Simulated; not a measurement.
# What PBEsol and HSE06 cost for Si23

The system is a supercell of composition Si23 with a charge of +1 per cell. A run at the HSE06 level (23 atoms, 1×1×1 shifted k mesh) took 14 s, on one NVIDIA H100 GPU and 4 threads of an AMD EPYC 7R13 (Zen 3). Every run below took under a minute.

Cell: 23 atoms, edges of 7.683, 7.683 and 11.525 Å, angles of 60°, 20.92 Å³ per atom. Single point with forces, populations and analysis of states, computed with an electronic-structure code. Settings: plane waves to 420 eV with PAW; a 1×1×1 shifted k mesh; spin-polarised; symmetry off. HSE06 took 14 s on one NVIDIA H100 GPU and 4 threads of an AMD EPYC 7R13 (Zen 3). Result: largest force 0.172 eV/Å.

At one k point in this cell, the results of HSE06 may be off.

Starting cell: 23 atoms, edges of 7.683, 7.683 and 11.525 Å, angles of 60°, 20.92 Å³ per atom. Its atoms' positions may differ from those above. Relaxation of the atoms, computed with an electronic-structure code. Further output: populations. Settings: plane waves to 420 eV with PAW; a 1×1×1 shifted k mesh; spin-polarised; symmetry off. PBEsol took 18 s on one NVIDIA H100 GPU and 4 threads of an AMD EPYC 7R13 (Zen 3). Result: gap 0.17 eV, net moment 1.00 μB.

The HSE06 run was launched with `dft run in.yaml --threads 4 --pin off --max-ram 42750MiB --runs-dir r --events-out ev --progress --plain --backend cuda --devices 0, --max-vram 37GiB`.

Times are wall-clock times, each measured once on a host shared with other jobs, which makes it rough. Other jobs may have used the GPU too. The times of the program are those of a development build of December 2026. With spin, its times can include a search for a lower state. Gaps lie between the cell's highest filled and lowest empty level on the k mesh. The 1×1×1 mesh is coarse, and a denser one would cost more. The results hold for the settings shown, and need not be converged.
